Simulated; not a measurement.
How long does HSE06 take for Ba2ZnN2?

The system is a crystal of composition Ba2ZnN2. A run at the HSE06 level (5 atoms, 6×6×6 k mesh) finished in 5.5 min, on 4 threads of an Arm Neoverse V1. Every run below took under ten minutes.

Cell: 5 atoms, space group I4/mmm, edges of 7.096 Å, angles of 145.8°, 145.8° and 49.2°, 22.49 Å³ per atom. Single points with forces, stress, bands on a path and fields on a grid, run with an electronic-structure code. Settings: no spin polarisation. Each one ran with 4 threads of an Arm Neoverse V1.

Method  Basis        k mesh  Gap (eV)  Pressure (GPa)  Largest force (eV/Å)  Wall time
PBE     PAW, 420 eV  8×8×8   0.53      1.1             0.328                 5.3 s
r²SCAN  PAW, 500 eV  8×8×8   0.73      0.0             0.000                 11 s
HSE06   PAW, 420 eV  6×6×6   1.28      0.0             0.167                 5.5 min

No ratio to PBE is drawn for r²SCAN or HSE06, since the runs differ in settings.

Starting cell: 5 atoms, space group I4/mmm, edges of 7.138 Å, angles of 145.8°, 145.8° and 49.1°, 22.87 Å³ per atom. Relaxations of cell and atoms, computed with an electronic-structure code. Settings: a 12×12×12 k mesh; no spin polarisation.

Method  Basis        Relaxed volume (Å³/atom)  Gap (eV)  Wall time  Hardware                                               Notes
PBE     PAW, 420 eV  22.84                     0.54      3.5 min    1 thread, Intel Xeon Platinum 8488C (Sapphire Rapids)  also fields on a grid
r²SCAN  PAW, 500 eV  22.49                     0.73      5.5 min    1 thread, Arm Neoverse V2

No ratio is drawn from the two times, since the runs differ in hardware and settings.

The HSE06 run was launched with:
    dft run input.yaml --threads 4 --pin off --max-ram 4608MiB --backend cpu --events-out ev --progress --plain --runs-dir out

Times are wall-clock times, each measured once on a shared host, where other jobs can slow it. The program was a development build of December 2026, and later builds may differ in speed. Gaps are read on the k mesh, which can miss the band edges. Results belong to these settings; their convergence is not shown here.
